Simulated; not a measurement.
# C6H2O6W: results and run times by method

C6H2O6W has 15 atoms, and is taken here with a charge of +1 and with spin multiplicity 2. A run at the PBE0-D4/def2-TZVP level (424 basis functions) finished in 1.9 min, on 4 threads of an Arm Neoverse V2. Every run below took under five minutes.

Neighbour distances: W–C 2.06 to 2.10 Å, C–O 1.14 to 1.32 Å, O–H 0.97 Å, C–H 1.11 Å. Single points, run with an electronic-structure code. Settings: def2-TZVP (424 functions); unrestricted; no search from other starts; core potential. Each one ran with 4 threads of an Arm Neoverse V2.
- PBE-D4 (started from an earlier run): 18 s; energy −747.71914 hartree
- r²SCAN-D4 (started from an earlier run): 40 s; energy −748.08115 hartree
- PBE0-D4: 1.9 min; energy −747.62024 hartree

No ratio to PBE-D4 is drawn for r²SCAN-D4 or PBE0-D4, because of different settings or a start from an earlier run.

The PBE0-D4 run was launched with `dft run in.yaml --threads 4 --pin off --events-out ev --progress --plain --max-ram 6963MiB`.

Each time is the wall time of a single run on a shared host, where other jobs can slow it. The times of the program are those of a development build of December 2026. Results belong to these settings; their convergence is not shown here.
